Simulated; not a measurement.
# Timings for Y3Pt: PBE and r²SCAN

The system is a crystal of composition Y3Pt. A relaxation of cell and atoms at the r²SCAN level (4 atoms, 4×4×4 k mesh) finished in 29 s, on 1 thread of an Arm Neoverse V2.

Starting cell: 4 atoms, space group Pm-3m, edges of 4.806 Å, angles of 90°, 27.76 Å³ per atom. Relaxations of cell and atoms, computed with an electronic-structure code. Settings: a 4×4×4 k mesh; no spin polarisation. Each run used 1 thread of an Arm Neoverse V2.
- PBE (plane waves to 420 eV with PAW): 7.2 s; relaxed volume 25.48 Å³/atom, no gap
- r²SCAN (plane waves to 500 eV with PAW): 29 s; relaxed volume 25.19 Å³/atom, no gap

No cost ratio is given, since the runs differ in settings.

The r²SCAN run was launched with `dft run input.yaml --threads 1 --pin off --max-ram 3072MiB --backend cpu --events-out ev --progress --plain --runs-dir out`.

Each time is the wall time of a single run on a host shared with other jobs, which makes it rough. The program was a development build of December 2026, and later builds may differ in speed. The results hold for the settings shown, and need not be converged.
